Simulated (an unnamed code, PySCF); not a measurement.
# HfSiH4OCl4 at 10 levels of theory: results, times and hardware

HfSiH4OCl4 has 11 atoms, and is taken here as neutral and with spin multiplicity 1.

Neighbour distances include: Hf–Cl 2.34 to 2.38 Å, Hf–O 2.30 Å, Si–O 1.73 Å, Si–H 1.48 to 1.49 Å. Single points, run with the unnamed code. Settings: core potential. Each run used 8 threads of an Intel Xeon at 2.5 GHz (Skylake/Cascade Lake).

| Method | Basis | Energy (hartree) | Dipole (D) | Wall time | Notes |
| --- | --- | --- | --- | --- | --- |
| LDA | def2-TZVPP | −2248.65061 | 4.96 | 5.5 s | also forces |
| PBE-D4 | def2-TZVPP | −2255.47228 | 4.94 | 7.0 s | also forces |
| B97M-V | def2-TZVPP | −2255.87721 | 5.02 | 22 s | also forces |
| r²SCAN-D4 | def2-TZVPP | −2256.28230 | 5.14 | 12 s | also forces |
| B3LYP-D4 | def2-TZVPP | −2256.55413 | 5.19 | 17 s | also forces |
| PBE0-D4 | def2-TZVPP | −2255.61975 | 5.22 | 17 s | also forces |
| ωB97M-V | def2-TZVPP | −2256.22083 | 5.29 | 28 s | also forces |
| B2PLYP | def2-TZVPP | −2255.64521 | – | 17 s |  |
| MP2 | def2-TZVPP | −2253.56396 | – | 13 s |  |
| CCSD(T) | def2-SVP (130 functions) | −2252.40856 | – | 32 s |  |

At the same numerical settings on the same kind of machine, r²SCAN-D4/def2-TZVPP took about 1.7 times as long as PBE-D4/def2-TZVPP, and ωB97M-V/def2-TZVPP about 4.0 times. No ratio to PBE-D4/def2-TZVPP is drawn for B2PLYP/def2-TZVPP, MP2/def2-TZVPP or CCSD(T)/def2-SVP, since the runs differ in settings.

Neighbour distances include: Hf–Cl 2.34 to 2.38 Å, Hf–O 2.30 Å, Si–O 1.73 Å, Si–H 1.48 to 1.49 Å. Single points, computed with PySCF 2.14.0. Settings: density fitting; core potential. Each run used 4 threads of an Intel Xeon 6975P-C (Granite Rapids).

| Method | Basis | Energy (hartree) | Correlation energy (hartree) | HOMO–LUMO gap (eV) | Dipole (D) | Notes |
| --- | --- | --- | --- | --- | --- | --- |
| PBE-D4 | def2-TZVPP (353 functions) | −2255.47232 | – | 4.90 | 4.94 |  |
| r²SCAN-D4 | def2-TZVPP (353 functions) | −2256.28263 | – | 5.41 | 5.13 |  |
| B3LYP-D4 | def2-TZVPP (353 functions) | −2256.55413 | – | 6.59 | 5.18 |  |
| B2PLYP | def2-TZVPP (353 functions) | −2255.64510 | – | – | – | 26 frozen orbitals |
| MP2 | def2-TZVPP (353 functions) | −2253.56365 | −1.45250 | – | – | 26 frozen orbitals |
| CCSD(T) | def2-SVP (156 functions) | −2252.40976 | −1.13899 | – | – | 26 frozen orbitals |

The CCSD(T)/def2-SVP (PySCF) run was launched with `python input.py`.

Times are wall-clock times, each measured once on a shared host, where other jobs can slow it. The unnamed code was a development build of December 2026, and later builds may differ in speed. Unless noted, its times include a search for a lower state from other starts. Results belong to these settings; their convergence is not shown here.
